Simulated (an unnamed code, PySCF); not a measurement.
# C5H8O2: results and run times by method

C5H8O2 (SMILES C=CC(=O)OCC) has 15 atoms, and is taken here as neutral and with spin multiplicity 1. A run at the CCSD(T)/def2-TZVPP level (329 basis functions) took 8.5 s in the unnamed code, on one NVIDIA H100 GPU and 2 threads of an AMD EPYC 7R13 (Zen 3).

Neighbour distances: C–O 1.20 to 1.43 Å, C–C 1.33 to 1.51 Å, C–H 1.08 to 1.09 Å. Single points, run with the unnamed code. Hardware for each run: one NVIDIA H100 GPU and 2 threads of an AMD EPYC 7R13 (Zen 3).

| Method | Basis | Energy (hartree) | Correlation energy (hartree) | HOMO–LUMO gap (eV) | Dipole (D) | Wall time | Notes |
| --- | --- | --- | --- | --- | --- | --- | --- |
| PBE-D4 | def2-TZVPP (329 functions) | −345.51578 | – | 4.07 | 1.53 | 3.1 s | also forces |
| r²SCAN-D4 | def2-TZVPP (329 functions) | −345.73588 | – | 4.54 | 1.55 | 4.0 s | also forces |
| B3LYP-D4 | def2-TZVPP (329 functions) | −345.95077 | – | 6.22 | 1.55 | 3.5 s | also forces |
| PBE0-D4 | def2-TZVPP (329 functions) | −345.53355 | – | 6.71 | – | 2.4 s |  |
| ωB97X-V | def2-TZVPP (329 functions) | −345.81807 | – | 11.47 | – | 3.5 s |  |
| B2PLYP | def2-TZVPP (329 functions) | −345.64947 | – | – | – | 3.4 s | 7 frozen orbitals |
| MP2 | def2-QZVPP (639 functions) | −345.24438 | −1.37114 | – | – | 4.9 s | 7 frozen orbitals |
| CCSD(T) | def2-TZVPP (329 functions) | −345.23730 | −1.37952 | – | – | 8.5 s | 7 frozen orbitals |

No ratio to PBE-D4/def2-TZVPP is drawn for the higher levels, because of different settings or a GPU on a shared host.

Another geometry was used too. Neighbour distances: C–O 1.20 to 1.43 Å, C–C 1.33 to 1.50 Å, C–H 1.08 to 1.09 Å. NMR calculations, computed with PySCF 2.14.0 (with in-house routines). Settings: pcSseg-2 (364 functions); density fitting. Each one ran with 1 thread of an Arm Neoverse V1.

| Method | Mean C shielding (ppm) | Mean H shielding (ppm) | HOMO–LUMO gap (eV) |
| --- | --- | --- | --- |
| KT3 | 82.4 | 27.75 | 4.25 |
| B97-2 | 79.1 | 27.70 | 6.33 |

The CCSD(T)/def2-TZVPP run was launched with `dft run in.yaml --threads 2 --pin off --events-out ev --progress --plain --max-ram 22528MiB --backend cuda --devices 0, --max-vram 18GiB`.

Times are wall-clock times, each measured once on a shared host, where other jobs can slow it. Other jobs may have used the GPU too. The unnamed code was a development build of December 2026, and later builds may differ in speed. Unless noted, its times include a search for a lower state from other starts. Results belong to these settings; their convergence is not shown here.
